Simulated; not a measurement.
# How long does CCSD(T) take for C2H7B4F?

C2H7B4F has 14 atoms, and is taken here as neutral and with spin multiplicity 1. A run at the CCSD(T)/def2-SVP level (133 basis functions) finished in 16 s, on 4 threads of an Arm Neoverse V1, building on an earlier run. Every run below took under a minute.

Neighbour distances include: B–F 1.35 Å, C–C 1.43 Å, B–C 1.52 to 1.77 Å, B–B 1.74 to 1.82 Å. Single points, run with an electronic-structure code. Settings: no search from other starts; started from an earlier run. Hardware for each run: 4 threads of an Arm Neoverse V1.

| Method | Basis | Energy (hartree) | Correlation energy (hartree) | HOMO–LUMO gap (eV) | Dipole (D) | Wall time | Notes |
| --- | --- | --- | --- | --- | --- | --- | --- |
| PBE-D4 | def2-TZVP (259 functions) | −279.47083 | – | 5.00 | 1.54 | 3.4 s | also forces |
| r²SCAN-D4 | def2-TZVP (259 functions) | −279.67827 | – | 5.39 | – | 5.5 s |  |
| HSE06-D4 | def2-TZVP (259 functions) | −279.49182 | – | 6.23 | – | 3.7 s |  |
| LC-ωPBE | def2-TZVP (259 functions) | −279.63926 | – | 11.70 | – | 3.2 s |  |
| PBE0-D4 | def2-TZVP (259 functions) | −279.50934 | – | 7.01 | – | 4.0 s |  |
| MP2 | def2-TZVP (259 functions) | −279.11892 | −1.01590 | – | – | 3.8 s | 7 frozen orbitals |
| CCSD(T) | def2-SVP (133 functions) | −278.71754 | −0.92285 | – | – | 16 s | 7 frozen orbitals |

No ratio to PBE-D4/def2-TZVP is drawn for the higher levels, since the runs differ in settings.

The CCSD(T)/def2-SVP run was launched with `dft run in.yaml --threads 4 --pin off --events-out ev --progress --plain --max-ram 4787MiB`.

Times are wall-clock times, each measured once on a host shared with other jobs, which makes it rough. The program was a development build of December 2026, and later builds may differ in speed. Results belong to these settings; their convergence is not shown here.
